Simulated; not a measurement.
# C10H12B2: results and run times by method

C10H12B2 (SMILES CB1C=CC=C1C1=CC=CB1C) has 24 atoms, and is taken here as neutral and with spin multiplicity 1. A run at the MP2/def2-SVP level (228 basis functions) finished in 11 s, on 4 threads of an Arm Neoverse V1, building on an earlier run. Every run below took under a minute.

Neighbour distances: C–C 1.36 to 1.48 Å, B–C 1.56 to 1.63 Å, C–H 1.09 to 1.11 Å. Single points, run with an electronic-structure code. Each run used 4 threads of an Arm Neoverse V1.
- PBE-D4 (def2-TZVP, 444 functions; no search from other starts; started from an earlier run; also forces): 12 s; energy −437.48444 hartree, HOMO–LUMO gap 1.02 eV, dipole 0.35 D
- r²SCAN-D4 (def2-TZVP, 444 functions; no search from other starts; started from an earlier run): 18 s; energy −437.80068 hartree, HOMO–LUMO gap 1.19 eV
- HF (def2-TZVP, 444 functions; density fitting; also forces): 12 s; energy −435.10944 hartree, dipole 0.13 D
- PBE0-D4 (def2-TZVP, 444 functions; no search from other starts; started from an earlier run; also forces): 37 s; energy −437.53654 hartree, HOMO–LUMO gap 2.55 eV, dipole 0.31 D
- B2PLYP (def2-TZVP, 444 functions; 12 frozen orbitals; no search from other starts; started from an earlier run): 35 s; energy −437.64555 hartree
- MP2 (def2-SVP, 228 functions; 12 frozen orbitals; no search from other starts; started from an earlier run): 11 s; energy −436.11811 hartree, correlation energy −1.47096 hartree

No ratio to PBE-D4/def2-TZVP is drawn for the higher levels, because of different settings or a start from an earlier run.

The MP2/def2-SVP run was launched with `dft run in.yaml --threads 4 --pin off --events-out ev --progress --plain --max-ram 6963MiB`.

Each time is the wall time of a single run on a host shared with other jobs, which makes it rough. The program was a development build of December 2026, and later builds may differ in speed. Unless noted, its times include a search for a lower state from other starts. Results belong to these settings; their convergence is not shown here.
